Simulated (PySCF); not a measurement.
Timings for C8H8: PBE0 and HSE06

C8H8 (SMILES C#CC=C(C)C#CC) has 16 atoms, and is taken here as neutral and with spin multiplicity 1. An NMR calculation at the HSE06/aug-cc-pVDZ level (256 basis functions) needed 71 s in PySCF, on 1 thread of an Arm Neoverse V2.

Neighbour distances: C–C 1.20 to 1.50 Å, C–H 1.05 to 1.09 Å. NMR calculations, run with PySCF 2.14.0 (with in-house routines). Settings: density fitting. Each run used 1 thread of an Arm Neoverse V2.

Method  Basis                        Mean C shielding (ppm)  Mean H shielding (ppm)  HOMO–LUMO gap (eV)  Wall time  Notes
HSE06   aug-cc-pVDZ (256 functions)  119.7                   29.09                   4.38                71 s
PBE0    pcSseg-1 (176 functions)     103.5                   29.02                   5.18                21 s       also field gradients

No cost ratio is given, since the runs differ in settings.

Times are wall-clock times, each measured once on a shared host, where other jobs can slow it. Results belong to these settings; their convergence is not shown here.
